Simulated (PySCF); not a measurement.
# What ωB97X-D and PBE0 cost for C8H10

C8H10 (SMILES C#CC1CCC2CC12) has 18 atoms, and is taken here as neutral and with spin multiplicity 1. A run at the PBE0/def2-SVP level (162 basis functions) took 13 s in PySCF, on 1 thread of an Intel Xeon 6975P-C (Granite Rapids).

Neighbour distances: C–C 1.20 to 1.55 Å, C–H 1.05 to 1.09 Å. NMR calculation, computed with PySCF 2.14.0 (with in-house routines). Settings: pcSseg-1 (186 functions); density fitting; continuum solvent, dimethylsulfoxide. ωB97X-D took 41 s on 1 thread of an Intel Xeon 6975P-C (Granite Rapids). Result: mean C shielding 142.2 ppm, mean H shielding 30.01 ppm, HOMO–LUMO gap 12.48 eV.

The geometry is the same as above. Single point, run with PySCF 2.14.0 (with in-house routines). Settings: def2-SVP (162 functions); density fitting; continuum solvent, dimethylsulfoxide. PBE0 took 13 s on 1 thread of an Intel Xeon 6975P-C (Granite Rapids). Result: energy −310.17436 hartree, HOMO–LUMO gap 8.92 eV, dipole 1.26 D.

Each time is the wall time of a single run on a shared host, where other jobs can slow it. The results hold for the settings shown, and need not be converged.
